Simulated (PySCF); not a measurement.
# The cost of calculations on ErOF

ErOF has 3 atoms, and is taken here as neutral and with spin multiplicity 1. A run at the r²SCAN level (61 basis functions) needed 2.2 s in PySCF, on 2 threads of an Arm Neoverse V1, building on an earlier run. Every run below took under ten seconds.

Neighbour distances: Er–F 2.01 Å, Er–O 1.81 Å. Single points with forces, computed with PySCF 2.14.0. Settings: Er lcecp-1-SVP with ECP57, O def2-SVP, F def2-SVP (61 functions); density fitting; 11 f electrons in the core, outside the multiplicity; started from an earlier run. Each one ran with 2 threads of an Arm Neoverse V1.
- BP86: 1.8 s; energy −213.32366 hartree, HOMO–LUMO gap 2.26 eV, dipole 6.92 D
- r²SCAN: 2.2 s; energy −213.19857 hartree, HOMO–LUMO gap 2.72 eV, dipole 7.37 D

No ratio is drawn from the two times, because of a start from an earlier run.

The r²SCAN run was launched with `OMP_NUM_THREADS=2 python run.py`.

Times are wall-clock times, each measured once on a shared host, where other jobs can slow it. The results hold for the settings shown, and need not be converged.
